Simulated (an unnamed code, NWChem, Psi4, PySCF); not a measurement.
# VOF3 at 19 levels of theory: results, times and hardware

VOF3 has 5 atoms, and is taken here as neutral and with spin multiplicity 1. A run at the CCSD(T)/def2-TZVPP level (188 basis functions) finished in 38 s in the unnamed code, on 4 threads of an Arm Neoverse V1, building on an earlier run.

Neighbour distances: V–F 1.70 Å, V–O 1.53 Å. Single points, computed with the unnamed code. Settings: no search from other starts. Each run used 4 threads of an Arm Neoverse V1.

| Method | Basis | Energy (hartree) | Correlation energy (hartree) | HOMO–LUMO gap (eV) | Wall time | Notes |
| --- | --- | --- | --- | --- | --- | --- |
| LDA | def2-TZVP (169 functions) | −1314.62986 | – | 4.77 | 0.75 s | started from an earlier run |
| PBE-D4 | def2-TZVP (169 functions) | −1318.60280 | – | 4.81 | 1.2 s | started from an earlier run |
| r²SCAN-D4 | def2-TZVP (169 functions) | −1318.98104 | – | 5.18 | 2.9 s | started from an earlier run |
| HF | STO-3G (38 functions) | −1301.37717 | – | 17.29 | 0.15 s |  |
| B3LYP-D4 | def2-TZVP (169 functions) | −1319.15265 | – | 6.92 | 1.9 s | started from an earlier run |
| BHLYP-D4 | def2-TZVP (169 functions) | −1318.88551 | – | 10.29 | 2.2 s | started from an earlier run |
| HSE06-D4 | def2-TZVP (169 functions) | −1318.52613 | – | 6.72 | 2.0 s | started from an earlier run |
| PBE-QIDH | def2-TZVP (169 functions) | −1318.36883 | – | – | 3.6 s | 9 frozen orbitals; started from an earlier run |
| MP2 | def2-TZVP (169 functions) | −1317.85839 | −1.57731 | – | 1.8 s | 9 frozen orbitals; started from an earlier run |
| RPA@PBE | def2-TZVP (169 functions) | −1318.36436 | −2.21602 | – | 3.0 s | 9 frozen orbitals; started from an earlier run |
| CCSD(T) | def2-TZVPP (188 functions) | −1317.91985 | −1.62975 | – | 38 s | 9 frozen orbitals; started from an earlier run |

No ratio to PBE-D4/def2-TZVP is drawn for the higher levels, because of different settings or a start from an earlier run.

Another geometry was used too. Neighbour distances: V–F 1.71 Å, V–O 1.54 Å. Single points, computed with Psi4 1.11. Settings: def2-SVP (87 functions).

| Method | Energy (hartree) | Correlation energy (hartree) | HOMO–LUMO gap (eV) | Dipole (D) | Hardware | Notes |
| --- | --- | --- | --- | --- | --- | --- |
| PBE | −1318.00975 | – | 4.63 | 0.43 | 1 thread, Intel Xeon Platinum 8488C (Sapphire Rapids) |  |
| r²SCAN | −1318.38751 | – | 4.97 | 0.40 | 1 thread, Intel Xeon 6975P-C (Granite Rapids) | also forces |
| HF | −1315.65123 | – | 15.89 | 0.01 | 1 thread, AMD EPYC 7R43 (Zen 3) |  |
| CAM-B3LYP | −1318.46671 | – | 9.90 | 0.23 | 1 thread, Intel Xeon 6975P-C (Granite Rapids) | also forces |
| B2PLYP | −1318.06640 | – | – | – | 1 thread, Intel Xeon Platinum 8488C (Sapphire Rapids) | 9 frozen orbitals; density fitting for correlation |
| MP2 | −1316.91451 | −1.26328 | – | – | 1 thread, AMD EPYC 7R43 (Zen 3) | 9 frozen orbitals |
| MP3 | −1316.73309 | −1.08186 | – | – | 1 thread, Intel Xeon 6975P-C (Granite Rapids) | 9 frozen orbitals |
| CCSD(T) | −1316.88634 | −1.23511 | – | – | 1 thread, Intel Xeon Platinum 8488C (Sapphire Rapids) | 9 frozen orbitals |

MP2 gives 102 % of the correlation energy of CCSD(T).

The geometry is the same as just above. Single points, computed with PySCF 2.14.0. Settings: def2-SVP (87 functions). Each run used 1 thread of an Intel Xeon at 2.7 GHz.

| Method | Energy (hartree) | Correlation energy (hartree) | HOMO–LUMO gap (eV) | Dipole (D) | Notes |
| --- | --- | --- | --- | --- | --- |
| PBE | −1318.00975 | – | 4.63 | 0.43 |  |
| r²SCAN | −1318.38785 | – | 4.97 | 0.40 |  |
| B3LYP | −1318.54912 | – | 6.68 | 0.29 |  |
| B2PLYP | −1318.06637 | – | – | – | 9 frozen orbitals |
| CCSD(T) | −1316.88634 | −1.23511 | – | – | 9 frozen orbitals |

The geometry is the same as just above. Single points, computed with NWChem 7.3.0. Settings: def2-SVP (87 functions).

| Method | Energy (hartree) | Correlation energy (hartree) | HOMO–LUMO gap (eV) | Dipole (D) | Hardware | Notes |
| --- | --- | --- | --- | --- | --- | --- |
| BLYP | −1318.59580 | – | 4.59 | 0.43 | 1 thread, Intel Xeon Platinum 8488C (Sapphire Rapids) | also forces |
| r²SCAN | −1318.38783 | – | 4.97 | 0.40 | 1 thread, Intel Xeon Platinum 8488C (Sapphire Rapids) | also forces |
| HF | −1315.65123 | – | 15.89 | 0.01 | 1 thread, Intel Xeon 6975P-C (Granite Rapids) | also forces |
| PBE0 | −1317.95144 | – | 7.26 | 0.27 | 1 thread, Intel Xeon Platinum 8488C (Sapphire Rapids) | also forces |
| B2PLYP | −1318.06637 | – | – | – | 1 thread, Intel Xeon 6975P-C (Granite Rapids) | 9 frozen orbitals |
| MP2 | −1316.91451 | −1.26328 | – | – | 1 thread, Intel Xeon 6975P-C (Granite Rapids) | 9 frozen orbitals; also forces |
| MP3 | −1316.73309 | −1.08186 | – | – | 1 thread, Intel Xeon 6975P-C (Granite Rapids) | 9 frozen orbitals |
| CCSD(T) | −1316.88634 | −1.23511 | – | – | 1 thread, Intel Xeon 6975P-C (Granite Rapids) | 9 frozen orbitals |

MP2 gives 102 % of the correlation energy of CCSD(T).

The CCSD(T)/def2-TZVPP run was launched with `dft run in.yaml --threads 4 --pin off --events-out ev --progress --plain --max-ram 3916MiB`.

Times are wall-clock times, each measured once on a shared host, where other jobs can slow it. The times of the unnamed code are those of a development build of December 2026. The results hold for the settings shown, and need not be converged.
